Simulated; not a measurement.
# What r²SCAN and CCSD(T) cost for C3H6BBrO

C3H6BBrO (SMILES BC1OCC1Br) has 12 atoms, and is taken here as neutral and with spin multiplicity 1. A run at the CCSD(T)/def2-SVP level (132 basis functions) needed 39 s, on 2 threads of an Intel Xeon Platinum 8259CL (Cascade Lake).

Neighbour distances include: C–Br 1.93 Å, C–O 1.42 to 1.44 Å, C–C 1.53 to 1.54 Å, B–C 1.55 Å. Single points, run with an electronic-structure code. Each run used 2 threads of an Intel Xeon Platinum 8259CL (Cascade Lake).

| Method | Basis | Energy (hartree) | Correlation energy (hartree) | Wall time | Notes |
| --- | --- | --- | --- | --- | --- |
| MP2 | def2-TZVPP (287 functions) | −2790.17621 | −1.10433 | 14 s | 14 frozen orbitals |
| CCSD(T) | def2-SVP (132 functions) | −2789.48293 | −0.97609 | 39 s | 14 frozen orbitals |

No ratio is drawn from the two times, since the runs differ in settings.

Another geometry was used too. Neighbour distances include: C–Br 1.94 Å, C–O 1.42 to 1.45 Å, C–C 1.52 to 1.54 Å, B–C 1.57 Å. Single point, run with an electronic-structure code. Settings: def2-SVP (132 functions); no search from other starts. r²SCAN-D4 took 3.3 s on 2 threads of an Intel Xeon Platinum 8259CL (Cascade Lake). Result: energy −2791.46966 hartree, HOMO–LUMO gap 3.56 eV.

The CCSD(T)/def2-SVP run was launched with `dft run input.yaml --threads 2 --pin off --max-ram 5220MiB --events-out events.jsonl --progress --plain --runs-dir runs`.

Times are wall-clock times, each measured once on a host shared with other jobs, which makes it rough. The times of the program are those of a development build of December 2026. Unless noted, its times include a search for a lower state from other starts. The results hold for the settings shown, and need not be converged.
